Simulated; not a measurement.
# The cost of calculations on CHPSi

CHPSi (SMILES [SiH]C#P) has 4 atoms, and is taken here as neutral and with spin multiplicity 3, which need not be its ground state. A run at the r²SCAN-D4/def2-SVP level (55 basis functions) finished in 4.8 s, on 1 thread of an AMD EPYC (Zen 3). Every run below took under ten seconds.

Neighbour distances: C–P 1.62 Å, Si–C 1.75 Å, Si–H 1.45 Å. Single points, run with an electronic-structure code. Settings: unrestricted. Each one ran with 1 thread of an AMD EPYC (Zen 3).
- r²SCAN-D4 (def2-SVP, 55 functions; no search from other starts): 4.8 s; energy −669.11632 hartree
- HF (STO-3G, 24 functions): 2.8 s; energy −660.36544 hartree

No ratio is drawn from the two times, since the runs differ in settings. ⟨S²⟩ of the unrestricted determinant reaches 2.97, against 2.00 for a pure spin state. A busy host probably lengthened the run of HF/STO-3G.

The r²SCAN-D4/def2-SVP run was launched with `dft run input.yaml --threads 1 --pin off --max-ram 2610MiB --events-out events.jsonl --progress --plain --runs-dir runs`.

Each time is the wall time of a single run on a host shared with other jobs, which makes it rough. The times of the program are those of a development build of December 2026. Unless noted, its times include a search for a lower state from other starts. Results belong to these settings; their convergence is not shown here.
